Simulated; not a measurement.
# The cost of calculations on AlNH5S

AlNH5S has 8 atoms, and is taken here with a charge of −1 and with spin multiplicity 1. A run at the r²SCAN-D4/def2-SVPD level (111 basis functions) finished in 3.3 s, on 2 threads of an Arm Neoverse N1. Every run below took under ten seconds.

Neighbour distances: Al–S 2.09 Å, Al–H 1.59 Å, N–H 1.02 Å. No bond of normal length joins AlH2S and NH3, which come within 2.54 Å. Single points, computed with an electronic-structure code. Hardware for each run: 2 threads of an Arm Neoverse N1.

| Method | Basis | Energy (hartree) | Wall time | Notes |
| --- | --- | --- | --- | --- |
| r²SCAN-D4 | def2-SVPD (111 functions) | −698.15606 | 3.3 s | no search from other starts |
| HF | STO-3G (28 functions) | −688.62699 | 0.23 s |  |

No ratio is drawn from the two times, since the runs differ in settings.

The r²SCAN-D4/def2-SVPD run was launched with `dft run input.yaml --threads 2 --pin off --max-ram 4350MiB --events-out events.jsonl --progress --plain --runs-dir runs`.

Each time is the wall time of a single run on a host shared with other jobs, which makes it rough. The program was a development build of December 2026, and later builds may differ in speed. Unless noted, its times include a search for a lower state from other starts. Results belong to these settings; their convergence is not shown here.
